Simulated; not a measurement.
# What r²SCAN and CCSD(T) cost for C6H9ClO

C6H9ClO (SMILES C=CC1(Cl)CCOC1) has 17 atoms, and is taken here as neutral and with spin multiplicity 1. A run at the CCSD(T)/def2-SVP level (161 basis functions) needed 32 s, on 2 threads of an Intel Xeon 6975P-C (Granite Rapids). Every run below took under a minute.

Neighbour distances: C–Cl 1.86 Å, C–O 1.41 to 1.43 Å, C–C 1.33 to 1.54 Å, C–H 1.09 to 1.11 Å. Single points, computed with an electronic-structure code. Each run used 2 threads of an Intel Xeon 6975P-C (Granite Rapids).
- MP2 (def2-TZVPP, 385 functions; 12 frozen orbitals): 18 s; energy −768.31969 hartree, correlation energy −1.41998 hartree
- CCSD(T) (def2-SVP, 161 functions; 12 frozen orbitals): 32 s; energy −767.64729 hartree, correlation energy −1.25039 hartree

No ratio is drawn from the two times, since the runs differ in settings.

Another geometry was used too. Neighbour distances: C–Cl 1.79 Å, C–O 1.40 to 1.41 Å, C–C 1.32 to 1.55 Å, C–H 1.08 to 1.10 Å. Single point, run with an electronic-structure code. Settings: def2-SVP (161 functions); no search from other starts. r²SCAN-D4 took 3.3 s on 2 threads of an Intel Xeon 6975P-C (Granite Rapids). Result: energy −768.85720 hartree, HOMO–LUMO gap 5.39 eV.

The CCSD(T)/def2-SVP run was launched with `dft run input.yaml --threads 2 --pin off --max-ram 5220MiB --events-out events.jsonl --progress --plain --runs-dir runs`.

Times are wall-clock times, each measured once on a shared host, where other jobs can slow it. The times of the program are those of a development build of December 2026. Unless noted, its times include a search for a lower state from other starts. Results belong to these settings; their convergence is not shown here.
